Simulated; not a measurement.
# W16HO at 3 levels of theory: results, times and hardware

The system is a slab of composition W16HO. A run at the r²SCAN level (18 atoms, 5×6×1 k mesh) finished in 2.3 min, on 4 threads of an Intel Xeon at 2.5 GHz (Skylake/Cascade Lake). Every run below took under five minutes.

Cell: 18 atoms, edges of 6.320, 5.473 and 23.203 Å, angles of 90°, 90° and 54.7°. Single points with forces, computed with an electronic-structure code. Settings: a 5×6×1 k mesh; no spin polarisation.
- PBE (plane waves to 420 eV with PAW): 67 s on 4 threads of an Intel Xeon at 2.5 GHz (Skylake/Cascade Lake); no gap, largest force 0.617 eV/Å
- PBEsol (plane waves to 420 eV with PAW): 60 s on 4 threads of an Intel Xeon at 2.5 GHz (Skylake/Cascade Lake); no gap, largest force 0.763 eV/Å
- r²SCAN (plane waves to 500 eV with PAW): 2.3 min on 4 threads of an Intel Xeon at 2.5 GHz (Skylake/Cascade Lake); no gap, largest force 0.685 eV/Å
- r²SCAN (plane waves to 500 eV with PAW): 11 s on one NVIDIA H100 GPU and 2 threads of an AMD EPYC 7R13 (Zen 3); no gap, largest force 0.685 eV/Å

No ratio to PBE is drawn for r²SCAN (CPU) or r²SCAN (GPU), since the runs differ in hardware or settings. The forces show that the atoms are well away from equilibrium.

The r²SCAN (CPU) run was launched with `dft run input.yaml --threads 4 --pin off --max-ram 8192MiB --backend cpu --events-out ev --progress --plain --runs-dir out`.

Each time is the wall time of a single run on a host shared with other jobs, which makes it rough. Other jobs may have used the GPU too. The program was a development build of December 2026, and later builds may differ in speed. The results hold for the settings shown, and need not be converged.
